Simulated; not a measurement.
# How long does PBE0 take for BH4SCl?

BH4SCl has 7 atoms, and is taken here as neutral and with spin multiplicity 1. A geometry optimisation at the PBE0-D4/def2-SVP level (70 basis functions) finished in 34 s, on 1 thread of an Intel Xeon Platinum 8488C (Sapphire Rapids). Every run below took under a minute.

Neighbour distances at the start include: B–Cl 1.75 Å, B–S 1.85 Å, S–H 1.35 Å, B–H 1.20 Å. No bond of normal length joins BH2SCl and H2, which come within 2.24 Å. Geometry optimisation, computed with an electronic-structure code. Settings: def2-SVP (70 functions). PBE0-D4 took 34 s on 1 thread of an Intel Xeon Platinum 8488C (Sapphire Rapids). Result: energy −885.06189 hartree, dipole 0.79 D.

Neighbour distances at the start include: B–Cl 1.74 Å, B–S 1.85 Å, S–H 1.37 Å, B–H 1.21 Å. No bond of normal length joins BH2SCl and H2, which come within 2.19 Å. Geometry optimisation, computed with an electronic-structure code. Settings: def2-SVP (70 functions). LDA took 13 s on 1 thread of an Arm Neoverse V1. Result: energy −882.19253 hartree, dipole 0.96 D.

The PBE0-D4 run was launched with `dft run input.yaml --threads 1 --pin off --max-ram 2048MiB --backend cpu --events-out ev --progress --plain --runs-dir out`.

Times are wall-clock times, each measured once on a shared host, where other jobs can slow it. The times of the program are those of a development build of December 2026. Unless noted, its times include a search for a lower state from other starts. The results hold for the settings shown, and need not be converged.
